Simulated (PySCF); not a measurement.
C3H5S2: results and run times by method

C3H5S2 (SMILES [CH]1CCSS1) has 10 atoms, and is taken here as neutral and with spin multiplicity 2. A run at the PBE0-D3(BJ)/def2-TZVP level (197 basis functions) finished in 16 s in PySCF, on 1 thread of an Arm Neoverse V1. Every run below took under a minute.

Neighbour distances: S–S 2.13 Å, C–S 1.72 to 1.82 Å, C–C 1.49 to 1.53 Å, C–H 1.09 to 1.11 Å. Single points, run with PySCF 2.14.0 (with in-house routines). Settings: def2-TZVP (197 functions); unrestricted; density fitting. Each run used 1 thread of an Arm Neoverse V1.

Method            Energy (hartree)  Dipole (D)  Wall time
OPBE              −913.64246        2.27        24 s
PBE-D3(BJ)        −913.24791        2.19        23 s
HF                −911.59615        2.76        8.3 s
BHandHLYP         −913.64688        2.42        17 s
CAM-B3LYP-D3(BJ)  −913.68717        2.32        22 s
PBE0-D3(BJ)       −913.32418        2.36        16 s

On like hardware and at like settings, PBE0-D3(BJ) took about 0.68 times as long as PBE-D3(BJ). A ratio under one can come from fewer iterations or a quieter host. No ratio to PBE-D3(BJ) is drawn for BHandHLYP or CAM-B3LYP-D3(BJ), because of possibly different loads on the hosts.

Each time is the wall time of a single run on a host shared with other jobs, which makes it rough. Results belong to these settings; their convergence is not shown here.
